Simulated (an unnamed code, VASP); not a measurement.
# What PBE cost for LiYSe2

The system is a crystal of composition LiYSe2.

Cell: 4 atoms, space group R-3m, edges of 6.903 Å, angles of 34.2°, 23.21 Å³ per atom. Single points, computed with the unnamed code. Settings: no spin polarisation.

| Method | Basis | k mesh | Gap (eV) | Pressure (GPa) | Largest force (eV/Å) | Wall time | Hardware | Notes |
| --- | --- | --- | --- | --- | --- | --- | --- | --- |
| PBE | PAW, 420 eV | 8×8×8 | 1.58 | 0.3 | 0.082 | 6.6 s | 2 threads, Arm Neoverse V1 | also forces, stress and bands on a path |
| r²SCAN | PAW, 500 eV | 8×8×8 | 1.99 | 0.0 | 0.001 | 17 s | 2 threads, Arm Neoverse V1 | also forces, stress, bands on a path and fields on a grid |
| HSE06 | PAW, 420 eV | 4×4×4 | 2.39 | −0.3 | 0.012 | 58 s | 4 threads, Intel Xeon at 2.5 GHz (Skylake/Cascade Lake) | also forces, stress and fields on a grid |
| HSE06 | PAW, 420 eV | 6×6×6 | 2.40 | −0.4 | 0.013 | 2.9 min | 4 threads, Arm Neoverse V2 | also forces, stress and bands on a path |
| G₀W₀@HSE06 | PAW, 420 eV | 4×4×4 | 3.04 | – | – | 13 min | 2 threads, Arm Neoverse V1 | 349 empty bands; screening to 140 eV; contour deformation |
| G₀W₀@LDA | PAW, 420 eV | 4×4×4 | 2.63 | – | – | 6.9 min | 2 threads, Arm Neoverse V1 | 349 empty bands; screening to 140 eV; contour deformation |
| G₀W₀@PBE | PAW, 420 eV | 4×4×4 | 2.71 | – | – | 6.8 min | 2 threads, Arm Neoverse V1 | 349 empty bands; screening to 140 eV; contour deformation |

No ratio to PBE is drawn for the higher levels, since the runs differ in hardware or settings. The 3.04 eV of G₀W₀@HSE06 is a quasiparticle gap; its starting point has 2.39 eV.

Another cell: 4 atoms, space group R-3m, edges of 6.866 Å, angles of 34.4°, 23.02 Å³ per atom. Single points, computed with VASP 6.6.1. Settings: no spin polarisation. Hardware for each run: 1 MPI rank on an Intel Xeon Platinum 8488C (Sapphire Rapids).

| Method | Basis | k mesh | Gap (eV) | Lowest direct exciton (eV) | Pressure (GPa) | Largest force (eV/Å) | Notes |
| --- | --- | --- | --- | --- | --- | --- | --- |
| PBE | PAW (Li_GW, Se_GW, Y_sv_GW), 500 eV | 3×3×3 | 1.78 | – | 0.7 | 0.010 | also forces and stress |
| r²SCAN | PAW (Li_sv, Se, Y_sv), 520 eV | 9×9×9 | 1.99 | – | – | 0.007 | also forces and stress |
| G₀W₀+BSE@LDA | PAW (Li_GW, Se_GW, Y_sv_GW), 500 eV | 3×3×3 | 2.88 | 3.50 | – | – | 286 bands; screening to 120 eV; BSE over 4 filled and 6 empty bands; PRECFOCK = Fast in GW |

The 2.88 eV of G₀W₀+BSE@LDA is a quasiparticle gap; its starting point has 1.65 eV. The exciton of G₀W₀+BSE@LDA is to be compared with that run's direct quasiparticle gap of 3.94 eV. r²SCAN includes a first step with PBE.

The starting cell is the same as just above. Relaxations of cell and atoms, computed with the unnamed code. Settings: a 12×12×12 k mesh; no spin polarisation.

| Method | Basis | Relaxed volume (Å³/atom) | Gap (eV) | Wall time | Hardware |
| --- | --- | --- | --- | --- | --- |
| PBE | PAW, 420 eV | 23.25 | 1.56 | 1.8 min | 1 thread, Arm Neoverse V2 |
| r²SCAN | PAW, 500 eV | 23.20 | 1.99 | 8.5 min | 1 thread, Arm Neoverse N1 |

No cost ratio is given, since the runs differ in hardware and settings.

Each step of the G₀W₀+BSE@LDA run was launched with `mpirun -np 1 vasp_std > vasp.out`.

Times are wall-clock times, each measured once on a host shared with other jobs, which makes it rough. The unnamed code was a development build of December 2026, and later builds may differ in speed. Gaps are read on the k mesh, which can miss the band edges. The results hold for the settings shown, and need not be converged.
